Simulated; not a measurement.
# Timings for C3H3BFNO: B3LYP and r²SCAN

C3H3BFNO (SMILES BC(=N)C1=C(F)O1) has 10 atoms, and is taken here as neutral and with spin multiplicity 1. A geometry optimisation at the r²SCAN/def2-SVP level (113 basis functions) took 2.3 min, on 2 threads of an Arm Neoverse V1.

Neighbour distances at the start include: C–F 1.35 Å, C–O 1.35 Å, C–N 1.28 Å, C–C 1.31 to 1.51 Å. Geometry optimisations, computed with an electronic-structure code.
- r²SCAN (def2-SVP, 113 functions): 2.3 min on 2 threads of an Arm Neoverse V1; energy −370.28270 hartree, dipole 4.73 D
- B3LYP-D4 (STO-3G, 38 functions): 44 s on 1 thread of an Arm Neoverse V1; energy −365.64984 hartree, dipole 2.87 D

No ratio is drawn from the two times, since the runs differ in hardware and settings.

The r²SCAN/def2-SVP run was launched with `dft run input.yaml --threads 2 --pin off --max-ram 3072MiB --backend cpu --events-out ev --progress --plain --runs-dir out`.

Times are wall-clock times, each measured once on a host shared with other jobs, which makes it rough. The program was a development build of December 2026, and later builds may differ in speed. Unless noted, its times include a search for a lower state from other starts. The results hold for the settings shown, and need not be converged.
